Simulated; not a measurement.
The cost of calculations on Al16SO23

The system is a supercell of composition Al16SO23 with a charge of −1 per cell. A run at the HSE06 level (40 atoms, 1×1×1 shifted k mesh) needed 41 s, on one NVIDIA H100 GPU and 2 threads of an AMD EPYC 7R13 (Zen 3), building on an earlier run.

Cell: 40 atoms, edges of 5.181, 10.361 and 10.361 Å, angles of 55.3°, 8.76 Å³ per atom. Single points with forces, computed with an electronic-structure code. Settings: a 1×1×1 shifted k mesh; spin-polarised; total moment held. Hardware for each run: one NVIDIA H100 GPU and 2 threads of an AMD EPYC 7R13 (Zen 3).

Method  Basis                         Gap (eV)  Largest force (eV/Å)  Net moment (μB)  Wall time  Notes
PBE     PAW (an earlier set), 550 eV  0.11      0.003                 1.00             15 s
r²SCAN  PAW (an earlier set), 500 eV  0.13      0.140                 1.00             10 s
HSE06   PAW (an earlier set), 420 eV  0.59      0.161                 1.00             41 s       started from an earlier run; also populations, field gradients and analysis of states

No ratio to PBE is drawn for r²SCAN or HSE06, since the runs differ in settings. At one k point in this cell, the results of HSE06 may be off.

Times are wall-clock times, each measured once on a host shared with other jobs, which makes it rough. Other jobs may have used the GPU too. The program was a development build of December 2026, and later builds may differ in speed. With spin, its times can include a search for a lower state. Gaps lie between the cell's highest filled and lowest empty level on the k mesh. The 1×1×1 mesh is coarse, and a denser one would cost more. Results belong to these settings; their convergence is not shown here.
